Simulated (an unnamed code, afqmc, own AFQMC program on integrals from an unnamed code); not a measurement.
# What PBE and CCSD(T) cost for Ge3SiH10

Ge3SiH10 has 14 atoms, and is taken here as neutral and with spin multiplicity 1. A run at the CCSD(T)/def2-TZVPP level (326 basis functions) finished in 20 s in the unnamed code, on one NVIDIA H100 GPU and 1 thread of an AMD EPYC 7R13 (Zen 3).

Neighbour distances: Ge–Ge 2.43 Å, Ge–Si 2.39 Å, Ge–H 1.54 Å, Si–H 1.50 Å. Single points, computed with the unnamed code. Hardware for each run: one NVIDIA H100 GPU and 1 thread of an AMD EPYC 7R13 (Zen 3).

| Method | Basis | Energy (hartree) | Correlation energy (hartree) | Wall time | Notes |
| --- | --- | --- | --- | --- | --- |
| PBE | def2-TZVP (241 functions) | −6525.40562 | – | 3.2 s | unrestricted |
| r²SCAN | def2-TZVP (241 functions) | −6526.46933 | – | 4.5 s | unrestricted |
| HF | def2-SVP (164 functions) | −6519.97262 | – | 3.4 s | unrestricted |
| B3LYP | def2-TZVP (241 functions) | −6526.69706 | – | 3.9 s | unrestricted |
| PBE0 | def2-TZVP (241 functions) | −6525.61154 | – | 5.5 s | unrestricted |
| ωB97M-V | def2-TZVP (241 functions) | −6526.11648 | – | 8.0 s | unrestricted |
| B2PLYP | def2-TZVP (241 functions) | −6525.13548 | – | 4.4 s | 47 frozen orbitals; unrestricted |
| MP2 | def2-QZVPP (637 functions) | −6521.53396 | −0.53049 | 14 s | 47 frozen orbitals |
| CCSD(T) | def2-TZVPP (326 functions) | −6521.47030 | −0.60181 | 20 s | 47 frozen orbitals |

No ratio to PBE/def2-TZVP is drawn for the higher levels, because of different settings or searches for a lower state.

The geometry is the same as above. Single point, run with afqmc (an in-house AFQMC program). Settings: def2-SVP (164 functions); 26 correlated electrons; integrals made beforehand. AFQMC/HF (phaseless, with the HF trial state; statistical error 1.47 millihartree) result: energy −6520.47805 hartree.

The CCSD(T)/def2-TZVPP run was launched with `dft run in.yaml --threads 1 --pin off --events-out ev --progress --plain --max-ram 24576MiB --backend cuda --devices 0, --max-vram 18GiB`.

Times are wall-clock times, each measured once on a host shared with other jobs, which makes it rough. Other jobs may have used the GPU too. The times of the unnamed code are those of a development build of December 2026. Unless noted, its times include a search for a lower state from other starts. The results hold for the settings shown, and need not be converged.
